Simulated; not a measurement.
# What LDA and CCSD(T) cost for SnSiH3OF2

SnSiH3OF2 (SMILES [F][Sn]([F])[O][SiH3]) has 8 atoms, and is taken here as neutral and with spin multiplicity 2. A run at the CCSD(T)/def2-TZVPP level (227 basis functions) finished in 18 s, on one NVIDIA H100 GPU and 2 threads of an AMD EPYC 7R13 (Zen 3). Every run below took under a minute.

Neighbour distances: Sn–F 1.91 to 1.92 Å, Sn–O 1.94 Å, Si–O 1.65 Å, Si–H 1.48 to 1.49 Å. Single points, computed with an electronic-structure code. Settings: unrestricted; core potential.

| Method | Basis | Energy (hartree) | Correlation energy (hartree) | Dipole (D) | Wall time | Hardware | Notes |
| --- | --- | --- | --- | --- | --- | --- | --- |
| LDA | def2-TZVPP (227 functions) | −777.41848 | – | – | 3.5 s | 2 threads, AMD EPYC 7R13 (Zen 3) |  |
| revPBE-D4 | def2-TZVPP (227 functions) | −780.64582 | – | – | 5.5 s | 2 threads, AMD EPYC 7R13 (Zen 3) |  |
| B97M-V | def2-TZVPP (227 functions) | −780.57193 | – | – | 16 s | 2 threads, AMD EPYC 7R13 (Zen 3) |  |
| r²SCAN-D4 | def2-TZVPP (227 functions) | −780.68184 | – | 3.07 | 11 s | 2 threads, AMD EPYC 7R13 (Zen 3) | also forces |
| HSE06-D4 | def2-TZVPP (227 functions) | −780.33179 | – | – | 8.5 s | 2 threads, AMD EPYC 7R13 (Zen 3) |  |
| PBE0-D4 | def2-TZVPP (227 functions) | −780.35147 | – | – | 7.5 s | 2 threads, AMD EPYC 7R13 (Zen 3) |  |
| ωB97X-V | def2-TZVPP (227 functions) | −780.57895 | – | – | 17 s | 2 threads, AMD EPYC 7R13 (Zen 3) |  |
| B2PLYP | def2-TZVPP (227 functions) | −780.26102 | – | – | 12 s | 2 threads, AMD EPYC 7R13 (Zen 3) | 12 frozen orbitals |
| MP2 | def2-QZVPP (413 functions) | −779.49296 | −1.44926 | – | 9.0 s | 1 × NVIDIA H100 + 2 threads, AMD EPYC 7R13 (Zen 3) | 12 frozen orbitals |
| RPA@PBE | def2-TZVPP (227 functions) | −779.69117 | −1.77358 | – | 13 s | 2 threads, AMD EPYC 7R13 (Zen 3) | 12 frozen orbitals |
| CCSD(T) | def2-TZVPP (227 functions) | −779.22236 | −1.20594 | – | 18 s | 1 × NVIDIA H100 + 2 threads, AMD EPYC 7R13 (Zen 3) | 12 frozen orbitals |

No ratio to LDA/def2-TZVPP is drawn for the higher levels, because of different hardware or settings or searches for a lower state.

The CCSD(T)/def2-TZVPP run was launched with `dft run in.yaml --threads 2 --pin off --events-out ev --progress --plain --max-ram 32768MiB --backend cuda --devices 0, --max-vram 18GiB`.

Times are wall-clock times, each measured once on a host shared with other jobs, which makes it rough. Other jobs may have used the GPU too. The times of the program are those of a development build of December 2026. Unless noted, its times include a search for a lower state from other starts. The results hold for the settings shown, and need not be converged.
